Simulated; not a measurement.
# What PBE and r²SCAN cost for Mo2Se5

The system is a crystal of composition Mo2Se5. A run at the r²SCAN level (7 atoms, 12×12×2 k mesh) needed 22 s, on 1 thread of an Intel Xeon Gold 6455B (Sapphire Rapids).

Cell: 7 atoms, space group P-3m1, edges of 3.261, 3.261 and 18.102 Å, angles of 90°, 90° and 120°, 23.82 Å³ per atom. Single points with forces and stress, computed with an electronic-structure code. Settings: a 12×12×2 k mesh; no spin polarisation. Each run used 1 thread of an Intel Xeon Gold 6455B (Sapphire Rapids).

| Method | Basis | Gap (eV) | Pressure (GPa) | Largest force (eV/Å) | Wall time | Notes |
| --- | --- | --- | --- | --- | --- | --- |
| PBE | PAW, 420 eV | none | 0.0 | 0.002 | 80 s | also bands on a path, DOS, Bader charges, populations and fields on a grid |
| r²SCAN | PAW, 500 eV | none | −1.2 | 0.269 | 22 s |  |

No cost ratio is given, since the runs differ in settings.

The r²SCAN run was launched with `dft run input.yaml --threads 1 --pin off --max-ram 2560MiB --backend cpu --events-out ev --progress --plain --runs-dir out`.

Times are wall-clock times, each measured once on a host shared with other jobs, which makes it rough. The times of the program are those of a development build of December 2026. The results hold for the settings shown, and need not be converged.
